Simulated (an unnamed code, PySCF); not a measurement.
# CH11NSi3 at 4 levels of theory: results, times and hardware

CH11NSi3 (SMILES C[SiH]([SiH3])N[SiH3]) has 16 atoms, and is taken here as neutral and with spin multiplicity 1. A run at the CCSD(T)/def2-SVP level (137 basis functions) finished in 21 s in the unnamed code, on 2 threads of an Intel Xeon at 2.7 GHz.

Neighbour distances include: Si–Si 2.35 Å, Si–N 1.74 to 1.75 Å, Si–C 1.89 Å, Si–H 1.49 to 1.50 Å. Single points, run with the unnamed code. Each run used 2 threads of an Intel Xeon at 2.7 GHz.
- MP2 (def2-TZVPP, 342 functions; 17 frozen orbitals): 19 s; energy −966.42146 hartree, correlation energy −0.77357 hartree
- CCSD(T) (def2-SVP, 137 functions; 17 frozen orbitals): 21 s; energy −965.94667 hartree, correlation energy −0.72253 hartree

No cost ratio is given, since the runs differ in settings.

Another geometry was used too. Neighbour distances include: Si–Si 2.31 Å, Si–N 1.73 to 1.74 Å, Si–C 1.90 Å, Si–H 1.46 to 1.48 Å. NMR calculation with field gradients and fields on a grid, computed with PySCF 2.14.0 (with in-house routines). Settings: pcSseg-1 (161 functions); density fitting; PBE0 on 1 thread of an Arm Neoverse V2. Result: mean C shielding 187.2 ppm, mean H shielding 28.97 ppm, HOMO–LUMO gap 7.07 eV.

Another geometry was used too. Neighbour distances include: Si–Si 2.31 Å, Si–N 1.73 to 1.75 Å, Si–C 1.90 Å, Si–H 1.46 to 1.48 Å. Single point, run with the unnamed code. Settings: def2-SVP (137 functions); no search from other starts. r²SCAN-D4 took 7.2 s on 2 threads of an AMD EPYC (Zen 3). Result: energy −967.50539 hartree.

The CCSD(T)/def2-SVP run was launched with `dft run input.yaml --threads 2 --pin off --max-ram 5220MiB --events-out events.jsonl --progress --plain --runs-dir runs`.

Each time is the wall time of a single run on a shared host, where other jobs can slow it. The unnamed code was a development build of December 2026, and later builds may differ in speed. Unless noted, its times include a search for a lower state from other starts. The results hold for the settings shown, and need not be converged.
